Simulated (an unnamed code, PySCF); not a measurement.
# C5H7Cl: results and run times by method

C5H7Cl (SMILES C=C(Cl)C=CC) has 13 atoms, and is taken here as neutral and with spin multiplicity 1. A run at the CCSD(T)/def2-SVP level (123 basis functions) took 46 s in the unnamed code, on 2 threads of an Intel Xeon at 2.5 GHz (Skylake/Cascade Lake).

Neighbour distances: C–Cl 1.76 Å, C–C 1.34 to 1.50 Å, C–H 1.09 to 1.10 Å. Single points, computed with the unnamed code. Each run used 2 threads of an Intel Xeon at 2.5 GHz (Skylake/Cascade Lake).
- MP2 (def2-TZVPP, 295 functions; 10 frozen orbitals): 35 s; energy −653.96983 hartree, correlation energy −1.00906 hartree
- CCSD(T) (def2-SVP, 123 functions; 10 frozen orbitals): 46 s; energy −653.49236 hartree, correlation energy −0.90299 hartree

No cost ratio is given, since the runs differ in settings.

Another geometry was used too. Neighbour distances: C–Cl 1.74 Å, C–C 1.33 to 1.49 Å, C–H 1.07 to 1.09 Å. TDDFT calculation with polarisability, computed with PySCF 2.14.0 (with in-house routines). Settings: def2-SVPD (183 functions); density fitting; PBE0 (6 singlets and 2 triplets). Result: lowest singlet excitation 5.35 eV, HOMO–LUMO gap 5.57 eV.

Neighbour distances: C–Cl 1.74 Å, C–C 1.33 to 1.49 Å, C–H 1.07 to 1.09 Å. Single point, run with the unnamed code. Settings: def2-SVP (123 functions); no search from other starts. r²SCAN-D4 took 9.1 s on 2 threads of an Intel Xeon at 2.5 GHz (Skylake/Cascade Lake). Result: energy −654.46377 hartree, HOMO–LUMO gap 4.04 eV.

The CCSD(T)/def2-SVP run was launched with `dft run input.yaml --threads 2 --pin off --max-ram 5220MiB --events-out events.jsonl --progress --plain --runs-dir runs`.

Times are wall-clock times, each measured once on a host shared with other jobs, which makes it rough. The times of the unnamed code are those of a development build of December 2026. Unless noted, its times include a search for a lower state from other starts. Results belong to these settings; their convergence is not shown here.
